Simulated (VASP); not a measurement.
# MgZn7O8 at 2 levels of theory: results, times and hardware

The system is an interface cell of composition MgZn7O8. A run at the HSE06 level (16 atoms, 4×4×1 k mesh) needed 37 min in VASP, on one NVIDIA H100 GPU and 4 MPI ranks on an AMD EPYC 7R13 (Zen 3).

Cell: 16 atoms, edges of 3.302, 3.302 and 20.335 Å, angles of 90°, 90° and 120°. Single points with forces and stress, computed with VASP 6.6.1. Settings: plane waves to 520 eV with PAW (Mg, O, Zn); no spin polarisation.

| Method | k mesh | Gap (eV) | Largest force (eV/Å) | Wall time | Hardware | Notes |
| --- | --- | --- | --- | --- | --- | --- |
| PBEsol | 6×6×1 | 0.87 | 0.064 | 2.8 min | 1 MPI rank, Intel Xeon |  |
| HSE06 | 4×4×1 | 2.65 | 0.191 | 37 min | 1 × NVIDIA H100 + 4 MPI ranks, AMD EPYC 7R13 (Zen 3) | PRECFOCK = Fast; also fields on a grid |

No ratio is drawn from the two times, since the runs differ in hardware and settings. The time of HSE06 includes a first step with PBE, which took 71 s. A busy host probably lengthened the run of HSE06.

Each step of the HSE06 run was launched with `mpirun -np 4 vasp_std > vasp.out`.

Times are wall-clock times, each measured once on a host shared with other jobs, which makes it rough. Other jobs may have used the GPU too. Gaps lie between the cell's highest filled and lowest empty level on the k mesh. Results belong to these settings; their convergence is not shown here.
